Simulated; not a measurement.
# C2H3NSe at 2 levels of theory: results, times and hardware

C2H3NSe (SMILES C1=NC[Se]1) has 7 atoms, and is taken here as neutral and with spin multiplicity 3, which need not be its ground state. A run at the PBE0-DH/def2-TZVPD level (195 basis functions) finished in 1.7 min, on 2 threads of an Arm Neoverse V2.

Neighbour distances: C–Se 1.90 to 2.00 Å, C–N 1.27 to 1.45 Å, C–H 1.09 Å. Single point, computed with an electronic-structure code. Settings: cc-pVTZ-DK (175 functions); unrestricted; density fitting. ωB97 took 31 s on 2 threads of an Arm Neoverse V2. Result: energy −2562.75351 hartree.

Another geometry was used too. Neighbour distances: C–Se 2.00 to 2.10 Å, C–N 1.34 to 1.52 Å, C–H 1.14 Å. The geometry need not be a minimum. Single point with forces, run with an electronic-structure code. Settings: def2-TZVPD (195 functions); unrestricted; scalar-relativistic. PBE0-DH (12 frozen orbitals) took 1.7 min on 2 threads of an Arm Neoverse V2. Result: energy −2555.69090 hartree.

The PBE0-DH/def2-TZVPD run was launched with `dft run in.yaml --threads 2 --pin off --events-out ev --progress --plain --max-ram 4352MiB`.

Each time is the wall time of a single run on a shared host, where other jobs can slow it. The times of the program are those of a development build of December 2026. Unless noted, its times include a search for a lower state from other starts. Results belong to these settings; their convergence is not shown here.
